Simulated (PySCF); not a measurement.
# WF5: results and run times by method

WF5 has 6 atoms, and is taken here as neutral and with spin multiplicity 2. A run at the CCSD(T)/def2-SVP level (102 basis functions) needed 11 min in PySCF, on 2 threads of an Intel Xeon Platinum 8375C (Ice Lake).

Neighbour distances: W–F 1.81 to 1.88 Å. Single points, run with PySCF 2.14.0. Settings: unrestricted; density fitting; core potential. Each run used 2 threads of an Intel Xeon Platinum 8375C (Ice Lake).

| Method | Basis | Energy (hartree) | Correlation energy (hartree) | Dipole (D) | Wall time | Notes |
| --- | --- | --- | --- | --- | --- | --- |
| PBE-D4 | def2-TZVPP (211 functions) | −566.36318 | – | 0.65 | 22 s |  |
| SVWN5 | def2-TZVPP (211 functions) | −563.54347 | – | 0.63 | 19 s |  |
| r²SCAN-D4 | def2-TZVPP (211 functions) | −566.62270 | – | 0.69 | 46 s |  |
| B3LYP-D4 | def2-TZVPP (211 functions) | −566.80136 | – | 0.71 | 25 s |  |
| M06-2X | def2-TZVPP (211 functions) | −566.46973 | – | 0.74 | 41 s |  |
| ωB97M-V | def2-TZVPP (211 functions) | −566.56308 | – | 0.74 | 80 s |  |
| B2PLYP | def2-TZVPP (211 functions) | −566.39442 | – | – | 2.1 min | 5 frozen orbitals |
| MP2 | def2-TZVPP (211 functions) | −565.72614 | −1.69490 | – | 51 s | 5 frozen orbitals |
| CCSD(T) | def2-SVP (102 functions) | −564.62164 | −1.26641 | – | 11 min | 5 frozen orbitals |

With matching settings and hardware, ωB97M-V/def2-TZVPP took about 3.7 times as long as PBE-D4/def2-TZVPP, B2PLYP/def2-TZVPP about 5.8 times and MP2/def2-TZVPP about 2.4 times. No ratio to PBE-D4/def2-TZVPP is drawn for CCSD(T)/def2-SVP, since the runs differ in settings.

The CCSD(T)/def2-SVP run was launched with `python input.py`.

Times are wall-clock times, each measured once on a host shared with other jobs, which makes it rough. Results belong to these settings; their convergence is not shown here.
